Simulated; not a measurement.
# How long does r²SCAN take for C3H8F2OSi?

C3H8F2OSi (SMILES CCO[SiH2]C(F)F) has 15 atoms, and is taken here as neutral and with spin multiplicity 1. A run at the r²SCAN-D4/def2-SVP level (142 basis functions) needed 2.2 s, on 4 threads of an Arm Neoverse V1. Every run below took under ten seconds.

Neighbour distances include: Si–O 1.61 Å, Si–C 1.95 Å, C–F 1.36 to 1.37 Å, C–O 1.41 Å. Single points, run with an electronic-structure code. Hardware for each run: 4 threads of an Arm Neoverse V1.

| Method | Basis | Energy (hartree) | Wall time | Notes |
| --- | --- | --- | --- | --- |
| r²SCAN-D4 | def2-SVP (142 functions) | −682.93296 | 2.2 s | no search from other starts |
| HF | STO-3G (47 functions) | −672.41328 | 0.20 s |  |

No cost ratio is given, since the runs differ in settings.

The r²SCAN-D4/def2-SVP run was launched with `dft run input.yaml --threads 4 --pin off --max-ram 7830MiB --events-out events.jsonl --progress --plain --runs-dir runs`.

Times are wall-clock times, each measured once on a host shared with other jobs, which makes it rough. The times of the program are those of a development build of December 2026. Unless noted, its times include a search for a lower state from other starts. The results hold for the settings shown, and need not be converged.
